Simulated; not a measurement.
The cost of calculations on GaBGeSiH4

GaBGeSiH4 has 8 atoms, and is taken here as neutral and with spin multiplicity 1. A run at the r²SCAN-D4/def2-SVP level (116 basis functions) finished in 1.4 s, on 2 threads of an Intel Xeon 6975P-C (Granite Rapids). Every run below took under ten seconds.

Neighbour distances include: Ga–Ge 2.59 Å, B–Ge 1.99 Å, B–Si 1.87 Å, Si–H 1.48 to 1.49 Å. No bond of normal length joins GaBGeSiH3 and H, which come within 1.97 Å. Single points, computed with an electronic-structure code. Each run used 2 threads of an Intel Xeon 6975P-C (Granite Rapids).

Method     Basis                     Energy (hartree)  HOMO–LUMO gap (eV)  Wall time  Notes
r²SCAN-D4  def2-SVP (116 functions)  −4317.83474       1.42                1.4 s      no search from other starts
HF         STO-3G (54 functions)     −4264.67012       –                   2.0 s

No cost ratio is given, since the runs differ in settings.

The r²SCAN-D4/def2-SVP run was launched with:
    dft run input.yaml --threads 2 --pin off --max-ram 4350MiB --events-out events.jsonl --progress --plain --runs-dir runs

Times are wall-clock times, each measured once on a host shared with other jobs, which makes it rough. The program was a development build of December 2026, and later builds may differ in speed. Unless noted, its times include a search for a lower state from other starts. The results hold for the settings shown, and need not be converged.
